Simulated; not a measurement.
# AlBH3OF: results and run times by method

AlBH3OF (SMILES O[BH][AlH][F]) has 7 atoms, and is taken here as neutral and with spin multiplicity 1. A run at the CCSD(T)/def2-TZVPP level (177 basis functions) took 43 s, on 2 threads of an Arm Neoverse V1. Every run below took under a minute.

Neighbour distances include: Al–F 1.66 Å, Al–B 2.15 Å, B–O 1.36 Å, Al–H 1.59 Å. Single points, computed with an electronic-structure code. Hardware for each run: 2 threads of an Arm Neoverse V1.

| Method | Basis | Energy (hartree) | Correlation energy (hartree) | HOMO–LUMO gap (eV) | Dipole (D) | Wall time | Notes |
| --- | --- | --- | --- | --- | --- | --- | --- |
| LDA | def2-TZVPP (177 functions) | −441.80611 | – | 3.44 | – | 1.0 s |  |
| BLYP-D4 | def2-TZVPP (177 functions) | −444.31849 | – | 3.68 | – | 1.6 s |  |
| B97M-V | def2-TZVPP (177 functions) | −444.22905 | – | 4.03 | – | 8.5 s |  |
| r²SCAN-D4 | def2-TZVPP (177 functions) | −444.21147 | – | 4.14 | 3.05 | 4.4 s | also forces |
| HSE06-D4 | def2-TZVPP (177 functions) | −443.99367 | – | 4.95 | – | 2.5 s |  |
| PBE0-D4 | def2-TZVPP (177 functions) | −444.00933 | – | 5.73 | – | 2.4 s |  |
| r²SCAN0-D4 | def2-TZVPP (177 functions) | −444.18126 | – | 6.04 | – | 4.3 s |  |
| PBE-QIDH | def2-TZVPP (177 functions) | −443.89366 | – | – | – | 4.4 s | 8 frozen orbitals |
| MP2 | def2-QZVPP (331 functions) | −443.58387 | −0.72097 | – | – | 14 s | 8 frozen orbitals |
| RPA@PBE | def2-TZVPP (177 functions) | −443.86668 | −1.06937 | – | – | 3.9 s | 8 frozen orbitals |
| CCSD(T) | def2-TZVPP (177 functions) | −443.55552 | −0.70987 | – | – | 43 s | 8 frozen orbitals |

On like hardware and at like settings, PBE-QIDH/def2-TZVPP took about 4.4 times as long as LDA/def2-TZVPP, RPA@PBE/def2-TZVPP about 3.9 times and CCSD(T)/def2-TZVPP about 43 times. No ratio to LDA/def2-TZVPP is drawn for r²SCAN-D4/def2-TZVPP or MP2/def2-QZVPP, since the runs differ in settings.

The CCSD(T)/def2-TZVPP run was launched with `dft run in.yaml --threads 2 --pin off --events-out ev --progress --plain --max-ram 4352MiB`.

Times are wall-clock times, each measured once on a host shared with other jobs, which makes it rough. The times of the program are those of a development build of December 2026. Unless noted, its times include a search for a lower state from other starts. The results hold for the settings shown, and need not be converged.
